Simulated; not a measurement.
# What PBE0-DH and LC-ωPBE cost for Si2H5O3F

Si2H5O3F has 11 atoms, and is taken here with a charge of +1 and with spin multiplicity 2. A run at the LC-ωPBE/cc-pVTZ level (258 basis functions) needed 22 s, on 4 threads of an Arm Neoverse V1. Every run below took under a minute.

Neighbour distances: Si–F 1.59 Å, Si–O 1.61 to 1.64 Å, Si–H 1.48 Å, O–H 0.96 Å. Single point with forces, computed with an electronic-structure code. Settings: 6-31G (72 functions); unrestricted. PBE0-DH (14 frozen orbitals) took 17 s on 4 threads of an Arm Neoverse V1. Result: energy −906.33725 hartree.

Another geometry was used too. Neighbour distances: Si–F 1.49 Å, Si–O 1.48 to 1.59 Å, Si–H 1.48 to 1.55 Å, O–H 0.87 to 1.14 Å. The geometry need not be a minimum. Single point, computed with an electronic-structure code. Settings: cc-pVTZ (258 functions); unrestricted. LC-ωPBE took 22 s on 4 threads of an Arm Neoverse V1. Result: energy −907.06341 hartree.

The LC-ωPBE/cc-pVTZ run was launched with `dft run in.yaml --threads 4 --pin off --events-out ev --progress --plain --max-ram 10444MiB`.

Times are wall-clock times, each measured once on a shared host, where other jobs can slow it. The times of the program are those of a development build of December 2026. Unless noted, its times include a search for a lower state from other starts. Results belong to these settings; their convergence is not shown here.
